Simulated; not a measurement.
# The cost of calculations on TiNi3

The system is a crystal of composition TiNi3. A relaxation of cell and atoms at the r²SCAN level (16 atoms, 9×9×6 k mesh) needed 1.8 min, on 8 threads of an Arm Neoverse V1. Every run below took under five minutes.

Starting cell: 16 atoms, space group P6_3/mmc, edges of 5.054, 5.054 and 8.231 Å, angles of 90°, 90° and 120°, 11.38 Å³ per atom. Relaxations of cell and atoms, computed with an electronic-structure code. Settings: a 9×9×6 k mesh; no spin polarisation.

| Method | Basis | Relaxed volume (Å³/atom) | Gap (eV) | Wall time | Hardware | Notes |
| --- | --- | --- | --- | --- | --- | --- |
| PBE | PAW (an earlier set), 420 eV | 11.76 | none | 40 s | 8 threads, AMD EPYC 9R45 (Zen 5) | also fields on a grid |
| PBEsol | PAW (an earlier set), 420 eV | 11.26 | none | 23 s | 8 threads, AMD EPYC 9R45 (Zen 5) | also fields on a grid |
| r²SCAN | PAW (an earlier set), 500 eV | 11.39 | none | 1.8 min | 8 threads, Arm Neoverse V1 |  |

No ratio to PBE is drawn for r²SCAN, since the runs differ in hardware and settings.

The r²SCAN run was launched with `dft run input.yaml --threads 8 --pin off --max-ram 22528MiB --backend cpu --events-out ev --progress --plain --runs-dir out`.

Each time is the wall time of a single run on a host shared with other jobs, which makes it rough. The times of the program are those of a development build of December 2026. Results belong to these settings; their convergence is not shown here.
